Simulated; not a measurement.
Rb2CaBr4 at 2 levels of theory: results, times and hardware

The system is a crystal of composition Rb2CaBr4. A run at the r²SCAN level (7 atoms, 4×2×4 k mesh) finished in 26 s, on 1 thread of an Intel Xeon 6975P-C (Granite Rapids). Every run below took under five minutes.

Cell: 7 atoms, space group Pmm2, edges of 5.648, 13.089 and 5.683 Å, angles of 90°, 60.02 Å³ per atom. Single points with forces and stress, run with an electronic-structure code. Settings: a 4×2×4 k mesh; no spin polarisation. Each run used 1 thread of an Intel Xeon 6975P-C (Granite Rapids).

Method  Basis        Gap (eV)  Pressure (GPa)  Largest force (eV/Å)  Wall time  Notes
PBE     PAW, 420 eV  3.98      0.0             0.007                 2.2 min    also bands on a path, DOS, Bader charges, populations and fields on a grid
r²SCAN  PAW, 500 eV  4.78      −0.3            0.082                 26 s

No cost ratio is given, since the runs differ in settings.

The r²SCAN run was launched with:
    dft run input.yaml --threads 1 --pin off --max-ram 2560MiB --backend cpu --events-out ev --progress --plain --runs-dir out

Each time is the wall time of a single run on a host shared with other jobs, which makes it rough. The program was a development build of December 2026, and later builds may differ in speed. Gaps are read on the k mesh, which can miss the band edges. The results hold for the settings shown, and need not be converged.
